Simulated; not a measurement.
GaHO2 at 4 levels of theory: results, times and hardware

GaHO2 has 4 atoms, and is taken here with a charge of −1 and with spin multiplicity 2. A run at the CCSD(T)/def2-TZVPD level (143 basis functions) took 69 s, on 4 threads of an Arm Neoverse V1, building on an earlier run. Every run below took under five minutes.

Neighbour distances: Ga–O 1.65 to 1.76 Å, O–H 0.96 Å. Single points, computed with an electronic-structure code. Settings: def2-TZVPD (143 functions); unrestricted. Each run used 4 threads of an Arm Neoverse V1.

Method     Energy (hartree)  Correlation energy (hartree)  Wall time  Notes
PBE-D4     −2075.56175       –                             1.7 s      no search from other starts; started from an earlier run
r²SCAN-D4  −2075.91315       –                             3.7 s      no search from other starts; started from an earlier run
PBE0-D4    −2075.57809       –                             2.3 s
CCSD(T)    −2074.35440       −0.75428                      69 s       11 frozen orbitals; no search from other starts; started from an earlier run

No ratio to PBE-D4 is drawn for r²SCAN-D4, PBE0-D4 or CCSD(T), because of different settings or a start from an earlier run. The highest filled level lies above zero in at least one run, where the extra charge is then held only by the finite basis.

The CCSD(T) run was launched with:
    dft run in.yaml --threads 4 --pin off --events-out ev --progress --plain --max-ram 3916MiB

Each time is the wall time of a single run on a host shared with other jobs, which makes it rough. The times of the program are those of a development build of December 2026. Unless noted, its times include a search for a lower state from other starts. Results belong to these settings; their convergence is not shown here.
